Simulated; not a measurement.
# What PBE and B3LYP cost for TiH4O2Cl2

TiH4O2Cl2 has 9 atoms, and is taken here as neutral and with spin multiplicity 1. A geometry optimisation at the B3LYP-D4/def2-SVP level (115 basis functions) took 2.7 min, on 2 threads of an Arm Neoverse V1.

Neighbour distances at the start: Ti–Cl 2.18 to 2.19 Å, Ti–O 1.73 to 2.13 Å, O–H 0.97 Å, H–H 0.70 Å. No bond of normal length joins TiH2O2Cl2 and H2, which come within 2.27 Å. Geometry optimisation, run with an electronic-structure code. Settings: def2-SVP (115 functions). B3LYP-D4 took 2.7 min on 2 threads of an Arm Neoverse V1. Result: energy −1922.48725 hartree, dipole 3.37 D.

Neighbour distances at the start: Ti–Cl 2.22 to 2.33 Å, Ti–O 1.77 to 1.78 Å, O–H 0.97 to 0.98 Å, H–H 0.72 Å. No bond of normal length joins TiH2O2Cl2 and H2, which come within 2.57 Å. Geometry optimisation, computed with an electronic-structure code. Settings: def2-SVP (115 functions). PBE-D4 took 32 s on 4 threads of an Arm Neoverse V1. Result: energy −1921.68829 hartree, dipole 3.54 D.

The B3LYP-D4 run was launched with `dft run input.yaml --threads 2 --pin off --max-ram 3072MiB --backend cpu --events-out ev --progress --plain --runs-dir out`.

Each time is the wall time of a single run on a host shared with other jobs, which makes it rough. The program was a development build of December 2026, and later builds may differ in speed. Unless noted, its times include a search for a lower state from other starts. Results belong to these settings; their convergence is not shown here.
